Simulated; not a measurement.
# How long does r²SCAN take for WSi3?

The system is a crystal of composition WSi3. A run at the r²SCAN level (16 atoms, 6×6×6 k mesh) finished in 53 s, on 1 thread of an Intel Xeon 6975P-C (Granite Rapids). Every run below took under a minute.

Cell: 16 atoms, space group P4_2/mnm, edges of 6.354, 6.354 and 6.976 Å, angles of 90°, 17.60 Å³ per atom. Single points with forces and stress, run with an electronic-structure code. Settings: no spin polarisation. Each run used 1 thread of an Intel Xeon 6975P-C (Granite Rapids).
- PBE (plane waves to 420 eV with PAW; 4×4×4 mesh): 13 s; no gap, pressure 0.1 GPa, largest force 0.064 eV/Å
- r²SCAN (plane waves to 500 eV with PAW; 6×6×6 mesh): 53 s; no gap, pressure −2.1 GPa, largest force 0.192 eV/Å

No ratio is drawn from the two times, since the runs differ in settings.

The r²SCAN run was launched with `dft run input.yaml --threads 1 --pin off --max-ram 2560MiB --backend cpu --events-out ev --progress --plain --runs-dir out`.

Each time is the wall time of a single run on a shared host, where other jobs can slow it. The program was a development build of December 2026, and later builds may differ in speed. The results hold for the settings shown, and need not be converged.
